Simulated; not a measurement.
# Ga12Sb12H32: results and run times by method

Ga12Sb12H32 has 56 atoms, and is taken here with a charge of +1 and with spin multiplicity 2. A run at the HSE06-D4/def2-SVP level (856 basis functions) needed 38 s, on one NVIDIA H100 GPU and 11 threads of an AMD EPYC 7R13 (Zen 3), building on an earlier run.

Neighbour distances: Ga–Sb 2.62 to 2.74 Å, Sb–H 1.71 to 1.72 Å, Ga–H 1.57 to 1.59 Å. Single points, run with an electronic-structure code. Settings: def2-SVP (856 functions); unrestricted; no search from other starts; density fitting; core potential. Each one ran with one NVIDIA H100 GPU and 11 threads of an AMD EPYC 7R13 (Zen 3).

| Method | Energy (hartree) | Wall time | Notes |
| --- | --- | --- | --- |
| PBE-D4 | −25994.27799 | 13 s | started from an earlier run |
| HSE06-D4 | −25994.91197 | 38 s | started from an earlier run |
| PBE0-D4 | −25994.94049 | 31 s |  |

No ratio to PBE-D4 is drawn for HSE06-D4 or PBE0-D4, because of different settings or a start from an earlier run.

The HSE06-D4 run was launched with `dft run in.yaml --threads 11 --pin off --events-out ev --progress --plain --max-ram 174080MiB --backend cuda --devices 0, --max-vram 75GiB`.

Times are wall-clock times, each measured once on a host shared with other jobs, which makes it rough. The program was a development build of December 2026, and later builds may differ in speed. The results hold for the settings shown, and need not be converged.
